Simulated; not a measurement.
# C4Sc at 8 levels of theory: results, times and hardware

C4Sc has 5 atoms, and is taken here as neutral and with spin multiplicity 2. A run at the CCSD(T)/def2-TZVPP level (188 basis functions) took 82 s, on 4 threads of an Intel Xeon 6975P-C (Granite Rapids), building on an earlier run. Every run below took under five minutes.

Neighbour distances: Sc–C 2.17 to 2.25 Å, C–C 1.27 to 1.38 Å. Single points, run with an electronic-structure code. Settings: unrestricted; no search from other starts. Each run used 4 threads of an Intel Xeon 6975P-C (Granite Rapids).

| Method | Basis | Energy (hartree) | Correlation energy (hartree) | Wall time | Notes |
| --- | --- | --- | --- | --- | --- |
| BLYP-D4 | def2-TZVP (169 functions) | −912.98003 | – | 1.9 s | started from an earlier run |
| PBE-D4 | def2-TZVP (169 functions) | −912.58394 | – | 1.8 s | started from an earlier run |
| r²SCAN-D4 | def2-TZVP (169 functions) | −912.86813 | – | 3.7 s | started from an earlier run |
| HF | STO-3G (38 functions) | −901.53744 | – | 0.25 s |  |
| PBE0-D4 | def2-TZVP (169 functions) | −912.60602 | – | 3.7 s | started from an earlier run |
| MP2 | def2-TZVP (169 functions) | −911.89541 | −0.79655 | 3.4 s | 9 frozen orbitals; started from an earlier run |
| RPA@PBE | def2-TZVP (169 functions) | −912.35524 | −1.33798 | 3.2 s | 9 frozen orbitals; started from an earlier run |
| CCSD(T) | def2-TZVPP (188 functions) | −912.02057 | −0.92022 | 82 s | 9 frozen orbitals; started from an earlier run |

No ratio to PBE-D4/def2-TZVP is drawn for the higher levels, because of different settings or a start from an earlier run. ⟨S²⟩ of the unrestricted determinant reaches 1.98, against 0.75 for a pure spin state. The T1 diagnostic reaches 0.071, so coupled cluster is less dependable here than usual.

The CCSD(T)/def2-TZVPP run was launched with `dft run in.yaml --threads 4 --pin off --events-out ev --progress --plain --max-ram 8704MiB`.

Times are wall-clock times, each measured once on a shared host, where other jobs can slow it. The program was a development build of December 2026, and later builds may differ in speed. The results hold for the settings shown, and need not be converged.
